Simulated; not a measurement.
# Timings for C3H6BI: PBE, CCSD(T) and more

C3H6BI (SMILES C=C(I)BC) has 11 atoms, and is taken here as neutral and with spin multiplicity 1. A run at the CCSD(T)/def2-TZVPP level (258 basis functions) took 2.4 min, on 4 threads of an Intel Xeon at 2.6 GHz.

Neighbour distances include: C–I 2.11 Å, C–C 1.33 Å, B–C 1.55 Å, C–H 1.08 to 1.10 Å. Single points, run with an electronic-structure code. Settings: core potential. Each one ran with 4 threads of an Intel Xeon at 2.6 GHz.

| Method | Basis | Energy (hartree) | Correlation energy (hartree) | HOMO–LUMO gap (eV) | Dipole (D) | Wall time | Notes |
| --- | --- | --- | --- | --- | --- | --- | --- |
| PBE-D4 | def2-TZVPP (258 functions) | −440.30251 | – | 3.05 | 1.10 | 2.4 s | also forces |
| r²SCAN-D4 | def2-TZVPP (258 functions) | −440.54074 | – | 3.49 | 1.26 | 3.9 s | also forces |
| PBE0-D4 | def2-TZVPP (258 functions) | −440.35063 | – | 5.04 | – | 2.7 s |  |
| ωB97M-V | def2-TZVPP (258 functions) | −440.42035 | – | 9.18 | 1.24 | 9.0 s | also forces |
| ωB97X-V | def2-TZVPP (258 functions) | −440.46202 | – | 9.44 | – | 6.5 s |  |
| B2PLYP | def2-TZVPP (258 functions) | −440.21013 | – | – | – | 5.5 s | 8 frozen orbitals |
| MP2 | def2-QZVPP (490 functions) | −439.78260 | −1.30395 | – | – | 21 s | 8 frozen orbitals |
| CCSD(T) | def2-TZVPP (258 functions) | −439.61301 | −1.14199 | – | – | 2.4 min | 8 frozen orbitals |

At the same numerical settings on the same kind of machine, r²SCAN-D4/def2-TZVPP took about 1.6 times as long as PBE-D4/def2-TZVPP, and ωB97M-V/def2-TZVPP about 3.7 times. No ratio to PBE-D4/def2-TZVPP is drawn for the other higher levels, since the runs differ in settings.

The CCSD(T)/def2-TZVPP run was launched with `dft run in.yaml --threads 4 --pin off --events-out ev --progress --plain --max-ram 10444MiB`.

Each time is the wall time of a single run on a host shared with other jobs, which makes it rough. The times of the program are those of a development build of December 2026. Unless noted, its times include a search for a lower state from other starts. Results belong to these settings; their convergence is not shown here.
